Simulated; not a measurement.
# How long does CCSD(T) take for C4H12MoO?

C4H12MoO has 18 atoms, and is taken here as neutral and with spin multiplicity 1. A run at the CCSD(T)/def2-SVP level (161 basis functions) took 2.4 min, on 4 threads of an Arm Neoverse N1, building on an earlier run.

Neighbour distances: Mo–O 1.68 Å, Mo–C 2.12 to 2.21 Å, C–H 1.10 to 1.12 Å. Single points, computed with an electronic-structure code. Settings: no search from other starts. Each run used 4 threads of an Arm Neoverse N1.

| Method | Basis | Energy (hartree) | Correlation energy (hartree) | HOMO–LUMO gap (eV) | Dipole (D) | Wall time | Notes |
| --- | --- | --- | --- | --- | --- | --- | --- |
| PBE-D4 | def2-TZVP (267 functions) | −302.91842 | – | 2.49 | – | 6.0 s | core potential; started from an earlier run |
| B97M-V | def2-TZVP (267 functions) | −303.15610 | – | 2.95 | – | 29 s | core potential; started from an earlier run |
| r²SCAN-D4 | def2-TZVP (267 functions) | −303.08281 | – | 2.83 | 2.21 | 14 s | core potential; started from an earlier run; also forces |
| HF | STO-3G (64 functions) | −4166.38002 | – | 12.58 | – | 0.85 s |  |
| HSE06-D4 | def2-TZVP (267 functions) | −302.85974 | – | 3.82 | – | 9.5 s | core potential; started from an earlier run |
| PBE0-D4 | def2-TZVP (267 functions) | −302.87476 | – | 4.60 | – | 9.0 s | core potential; started from an earlier run |
| B2PLYP | def2-TZVP (267 functions) | −302.84410 | – | – | – | 17 s | 5 frozen orbitals; core potential; started from an earlier run |
| MP2 | def2-TZVP (267 functions) | −302.33310 | −1.50217 | – | – | 9.0 s | 5 frozen orbitals; core potential; started from an earlier run |
| RPA@PBE | def2-TZVP (267 functions) | −303.01727 | −2.27266 | – | – | 18 s | 5 frozen orbitals; core potential; started from an earlier run |
| CCSD(T) | def2-SVP (161 functions) | −301.86023 | −1.32468 | – | – | 2.4 min | 5 frozen orbitals; core potential; started from an earlier run |

No ratio to PBE-D4/def2-TZVP is drawn for the higher levels, because of different settings or a start from an earlier run.

The CCSD(T)/def2-SVP run was launched with `dft run in.yaml --threads 4 --pin off --events-out ev --progress --plain --max-ram 4787MiB`.

Each time is the wall time of a single run on a shared host, where other jobs can slow it. The times of the program are those of a development build of December 2026. The results hold for the settings shown, and need not be converged.
